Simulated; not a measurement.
# C2H6BGaO at 11 levels of theory: results, times and hardware

C2H6BGaO has 11 atoms, and is taken here as neutral and with spin multiplicity 1. A run at the CCSD(T)/def2-TZVPP level (256 basis functions) took 54 s, on 4 threads of an Intel Xeon 6975P-C (Granite Rapids). Every run below took under a minute.

Neighbour distances include: Ga–C 2.02 to 2.18 Å, C–O 1.26 Å, B–C 1.53 Å, C–H 1.09 to 1.10 Å. Single points, run with an electronic-structure code. Hardware for each run: 4 threads of an Intel Xeon 6975P-C (Granite Rapids).

| Method | Basis | Energy (hartree) | Correlation energy (hartree) | HOMO–LUMO gap (eV) | Dipole (D) | Wall time | Notes |
| --- | --- | --- | --- | --- | --- | --- | --- |
| LDA | def2-TZVPP (256 functions) | −2100.16442 | – | 2.77 | – | 0.85 s |  |
| revPBE-D4 | def2-TZVPP (256 functions) | −2104.60252 | – | 2.77 | – | 1.2 s |  |
| B97M-V | def2-TZVPP (256 functions) | −2104.38459 | – | 2.92 | – | 4.5 s |  |
| r²SCAN-D4 | def2-TZVPP (256 functions) | −2104.65331 | – | 3.00 | 3.52 | 2.4 s | also forces |
| HSE06-D4 | def2-TZVPP (256 functions) | −2104.28891 | – | 3.60 | – | 2.0 s |  |
| PBE0-D4 | def2-TZVPP (256 functions) | −2104.29964 | – | 4.35 | – | 1.9 s |  |
| ωB97X-V | def2-TZVPP (256 functions) | −2104.52195 | – | 8.21 | – | 4.3 s |  |
| PBE-QIDH | def2-TZVPP (256 functions) | −2103.92116 | – | – | – | 3.9 s | 13 frozen orbitals |
| MP2 | def2-QZVPP (497 functions) | −2103.27328 | −1.20925 | – | – | 19 s | 13 frozen orbitals |
| RPA@PBE | def2-TZVPP (256 functions) | −2103.41773 | −1.47546 | – | – | 4.3 s | 13 frozen orbitals |
| CCSD(T) | def2-TZVPP (256 functions) | −2102.99724 | −0.98135 | – | – | 54 s | 13 frozen orbitals |

On like hardware and at like settings, PBE-QIDH/def2-TZVPP took about 3.3 times as long as revPBE-D4/def2-TZVPP, RPA@PBE/def2-TZVPP about 3.6 times and CCSD(T)/def2-TZVPP about 45 times. No ratio to revPBE-D4/def2-TZVPP is drawn for r²SCAN-D4/def2-TZVPP or MP2/def2-QZVPP, since the runs differ in settings.

The CCSD(T)/def2-TZVPP run was launched with `dft run in.yaml --threads 4 --pin off --events-out ev --progress --plain --max-ram 10444MiB`.

Times are wall-clock times, each measured once on a host shared with other jobs, which makes it rough. The program was a development build of December 2026, and later builds may differ in speed. Unless noted, its times include a search for a lower state from other starts. The results hold for the settings shown, and need not be converged.
